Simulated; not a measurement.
How long does r²SCAN take for ZnNH3S?

ZnNH3S has 6 atoms, and is taken here as neutral and with spin multiplicity 1. A run at the r²SCAN-D4/def2-SVP level (78 basis functions) finished in 1.3 s, on 2 threads of an Intel Xeon Platinum 8259CL (Cascade Lake). Every run below took under ten seconds.

Neighbour distances: Zn–S 2.23 Å, N–S 1.78 Å, Zn–H 1.49 Å, N–H 1.02 Å. Single points, computed with an electronic-structure code. Hardware for each run: 2 threads of an Intel Xeon Platinum 8259CL (Cascade Lake).

Method     Basis                    Energy (hartree)  HOMO–LUMO gap (eV)  Wall time  Notes
r²SCAN-D4  def2-SVP (78 functions)  −2233.62810       4.53                1.3 s      no search from other starts
HF         STO-3G (35 functions)    −2205.88469       –                   0.44 s

No cost ratio is given, since the runs differ in settings.

The r²SCAN-D4/def2-SVP run was launched with:
    dft run input.yaml --threads 2 --pin off --max-ram 5220MiB --events-out events.jsonl --progress --plain --runs-dir runs

Each time is the wall time of a single run on a host shared with other jobs, which makes it rough. The program was a development build of December 2026, and later builds may differ in speed. Unless noted, its times include a search for a lower state from other starts. The results hold for the settings shown, and need not be converged.
